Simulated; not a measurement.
# C4H3N3S2 at 3 levels of theory: results, times and hardware

C4H3N3S2 (SMILES CSc1nc(C#N)ns1) has 12 atoms, and is taken here as neutral and with spin multiplicity 1. A run at the CCSD(T)/def2-SVP level (149 basis functions) needed 32 s, on 4 threads of an Arm Neoverse V2. Every run below took under a minute.

Neighbour distances include: N–S 1.65 Å, C–S 1.73 to 1.80 Å, C–N 1.16 to 1.36 Å, C–C 1.44 Å. Single points, run with an electronic-structure code. Each run used 4 threads of an Arm Neoverse V2.

| Method | Basis | Energy (hartree) | Correlation energy (hartree) | Wall time | Notes |
| --- | --- | --- | --- | --- | --- |
| MP2 | def2-TZVPP (343 functions) | −1113.28868 | −1.55571 | 10 s | 17 frozen orbitals |
| CCSD(T) | def2-SVP (149 functions) | −1112.43189 | −1.35171 | 32 s | 17 frozen orbitals |

No cost ratio is given, since the runs differ in settings.

Another geometry was used too. Neighbour distances include: N–S 1.62 Å, C–S 1.72 to 1.82 Å, C–N 1.14 to 1.35 Å, C–C 1.41 Å. Single point, run with an electronic-structure code. Settings: def2-SVP (149 functions); no search from other starts. r²SCAN-D4 took 1.6 s on 4 threads of an Arm Neoverse V2. Result: energy −1114.12198 hartree.

The CCSD(T)/def2-SVP run was launched with `dft run input.yaml --threads 4 --pin off --max-ram 7830MiB --events-out events.jsonl --progress --plain --runs-dir runs`.

Times are wall-clock times, each measured once on a host shared with other jobs, which makes it rough. The program was a development build of December 2026, and later builds may differ in speed. Unless noted, its times include a search for a lower state from other starts. Results belong to these settings; their convergence is not shown here.
